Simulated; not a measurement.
# The cost of calculations on CdNH2Br

CdNH2Br has 5 atoms, and is taken here as neutral and with spin multiplicity 1. A run at the r²SCAN-D4/def2-SVP level (87 basis functions) needed 2.2 s, on 2 threads of an Arm Neoverse V2.

Neighbour distances: Cd–Br 2.50 Å, Cd–N 2.07 Å, Cd–H 1.65 Å, N–H 1.02 Å. Single points, run with an electronic-structure code. Hardware for each run: 2 threads of an Arm Neoverse V2.
- r²SCAN-D4 (def2-SVP, 87 functions; no search from other starts; core potential): 2.2 s; energy −2797.35015 hartree
- HF (STO-3G, 52 functions): 0.78 s; energy −8011.06563 hartree

No ratio is drawn from the two times, since the runs differ in settings.

The r²SCAN-D4/def2-SVP run was launched with `dft run input.yaml --threads 2 --pin off --max-ram 5220MiB --events-out events.jsonl --progress --plain --runs-dir runs`.

Each time is the wall time of a single run on a shared host, where other jobs can slow it. The times of the program are those of a development build of December 2026. Unless noted, its times include a search for a lower state from other starts. The results hold for the settings shown, and need not be converged.
